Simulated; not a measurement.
# C6H4S2 at 3 levels of theory: results, times and hardware

C6H4S2 (SMILES C#Cc1csc(S)c1) has 12 atoms, and is taken here as neutral and with spin multiplicity 1. A run at the CCSD(T)/def2-SVP level (140 basis functions) finished in 42 s, on 2 threads of an Arm Neoverse V2. Every run below took under a minute.

Neighbour distances: C–S 1.72 to 1.77 Å, C–C 1.21 to 1.44 Å, S–H 1.36 Å, C–H 1.07 to 1.09 Å. Single points, computed with an electronic-structure code. Each run used 2 threads of an Arm Neoverse V2.

| Method | Basis | Energy (hartree) | Correlation energy (hartree) | Wall time | Notes |
| --- | --- | --- | --- | --- | --- |
| MP2 | def2-TZVPP (326 functions) | −1025.89397 | −1.27727 | 16 s | 16 frozen orbitals |
| CCSD(T) | def2-SVP (140 functions) | −1025.20990 | −1.12768 | 42 s | 16 frozen orbitals |

No cost ratio is given, since the runs differ in settings.

Another geometry was used too. Neighbour distances: C–S 1.72 to 1.76 Å, C–C 1.20 to 1.42 Å, S–H 1.33 Å, C–H 1.05 to 1.08 Å. Single point, computed with an electronic-structure code. Settings: def2-SVP (140 functions); no search from other starts. r²SCAN-D4 took 3.6 s on 2 threads of an Arm Neoverse V2. Result: energy −1026.73669 hartree, HOMO–LUMO gap 3.79 eV.

The CCSD(T)/def2-SVP run was launched with `dft run input.yaml --threads 2 --pin off --max-ram 5220MiB --events-out events.jsonl --progress --plain --runs-dir runs`.

Times are wall-clock times, each measured once on a host shared with other jobs, which makes it rough. The times of the program are those of a development build of December 2026. Unless noted, its times include a search for a lower state from other starts. The results hold for the settings shown, and need not be converged.
